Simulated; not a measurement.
# CFMgSi: results and run times by method

CFMgSi (SMILES [F][Mg][C]#[Si-]) has 4 atoms, and is taken here with a charge of −1 and with spin multiplicity 3, which need not be its ground state. A run at the CCSD(T)/def2-TZVPPD level (160 basis functions) finished in 3.5 min, on 2 threads of an Arm Neoverse V1. Every run below took under five minutes.

Neighbour distances: Mg–F 1.84 Å, Si–C 1.72 Å, Mg–C 2.16 Å. Single points, computed with an electronic-structure code. Settings: unrestricted. Each run used 2 threads of an Arm Neoverse V1.

| Method | Basis | Energy (hartree) | Correlation energy (hartree) | Wall time | Notes |
| --- | --- | --- | --- | --- | --- |
| PBE0 | def2-TZVPD (155 functions) | −627.17622 | – | 18 s | also forces |
| CCSD(T) | def2-TZVPPD (160 functions) | −626.61452 | −0.72730 | 3.5 min | 8 frozen orbitals |

No cost ratio is given, since the runs differ in settings. The highest filled level lies above zero in at least one run, where the extra charge is then held only by the finite basis. ⟨S²⟩ of the unrestricted determinant reaches 2.45, against 2.00 for a pure spin state. The T1 diagnostic reaches 0.053, so coupled cluster is less dependable here than usual.

The CCSD(T)/def2-TZVPPD run was launched with `dft run input.yaml --threads 2 --pin off --max-ram 4350MiB --events-out events.jsonl --progress --plain --runs-dir runs`.

Times are wall-clock times, each measured once on a host shared with other jobs, which makes it rough. The program was a development build of December 2026, and later builds may differ in speed. Unless noted, its times include a search for a lower state from other starts. Results belong to these settings; their convergence is not shown here.
